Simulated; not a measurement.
# Ca2F4 at 3 levels of theory: results, times and hardware

Ca2F4 has 6 atoms, and is taken here with a charge of −1 and with spin multiplicity 2. A run at the PBE0-D4/def2-TZVPD level (232 basis functions) needed 8.0 s, on 4 threads of an Arm Neoverse V2, building on an earlier run. Every run below took under ten seconds.

Neighbour distances: Ca–Ca 3.35 Å, Ca–F 1.98 to 2.17 Å. Single points, run with an electronic-structure code. Settings: def2-TZVPD (232 functions); unrestricted; no search from other starts; started from an earlier run. Each one ran with 4 threads of an Arm Neoverse V2.
- PBE-D4: 4.4 s; energy −1754.34803 hartree
- r²SCAN-D4: 9.5 s; energy −1754.92891 hartree
- PBE0-D4: 8.0 s; energy −1754.42134 hartree

No ratio to PBE-D4 is drawn for r²SCAN-D4 or PBE0-D4, because of a start from an earlier run. The highest filled level lies above zero in at least one run, where the extra charge is then held only by the finite basis.

The PBE0-D4 run was launched with `dft run in.yaml --threads 4 --pin off --events-out ev --progress --plain --max-ram 3916MiB`.

Each time is the wall time of a single run on a host shared with other jobs, which makes it rough. The times of the program are those of a development build of December 2026. Results belong to these settings; their convergence is not shown here.
